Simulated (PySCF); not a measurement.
# The cost of calculations on C7H6FN

C7H6FN (SMILES [H]N=Cc1ccc(F)cc1) has 15 atoms, and is taken here as neutral and with spin multiplicity 1. A TDDFT calculation at the PBE0/def2-SVPD level (231 basis functions) finished in 35 s in PySCF, on 1 thread of an Arm Neoverse V2. Every run below took under a minute.

Neighbour distances include: C–F 1.35 Å, C–N 1.26 Å, C–C 1.38 to 1.47 Å, N–H 1.02 Å. TDDFT calculations with polarisability, run with PySCF 2.14.0 (with in-house routines). Settings: density fitting. Hardware for each run: 1 thread of an Arm Neoverse V2.
- B97-D (cc-pVDZ, 156 functions; 1 singlet and 2 triplets): 24 s; lowest singlet excitation 3.98 eV, HOMO–LUMO gap 3.76 eV
- PBE0 (def2-SVPD, 231 functions; 6 singlets and 2 triplets): 35 s; lowest singlet excitation 4.43 eV, HOMO–LUMO gap 5.79 eV

No ratio is drawn from the two times, since the runs differ in settings.

Each time is the wall time of a single run on a host shared with other jobs, which makes it rough. The results hold for the settings shown, and need not be converged.
